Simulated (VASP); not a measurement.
# Li2CoF6 at 2 levels of theory: results, times and hardware

The system is a crystal of composition Li2CoF6. A run at the r²SCAN level (9 atoms, 5×5×4 k mesh) took 26 min in VASP, with 1 MPI rank on an Intel Xeon Platinum 8481C (Sapphire Rapids).

Cell: 9 atoms, space group P-31m, edges of 4.922, 4.922 and 4.610 Å, angles of 90°, 90° and 60°, 10.75 Å³ per atom. Single point with forces, stress and fields on a grid, computed with VASP 6.6.1. Settings: plane waves to 750 eV with PAW (Co, F, Li_sv); a 5×5×4 k mesh; no spin polarisation. PBE took 4.9 min with 1 MPI rank on an AMD EPYC (Zen 5). Result: no gap, pressure −12.2 GPa, largest force 2.022 eV/Å.

The forces show that the atoms are well away from equilibrium.

Another cell: 9 atoms, space group P-31m, edges of 4.901, 4.901 and 4.559 Å, angles of 90°, 90° and 60°, 10.54 Å³ per atom. Single point with forces, stress and fields on a grid, computed with VASP 6.6.1. Settings: plane waves to 830 eV with PAW (Co, F, Li_sv); a 5×5×4 k mesh; no spin polarisation. r²SCAN took 26 min with 1 MPI rank on an Intel Xeon Platinum 8481C (Sapphire Rapids). Result: no gap, pressure −16.3 GPa, largest force 2.322 eV/Å.

The forces show that the atoms are well away from equilibrium. The time of r²SCAN includes a first step with PBE, which took 8.5 min.

Each step of the r²SCAN run was launched with `mpirun -np 1 vasp_std > vasp.out`.

Times are wall-clock times, each measured once on a shared host, where other jobs can slow it. The results hold for the settings shown, and need not be converged.
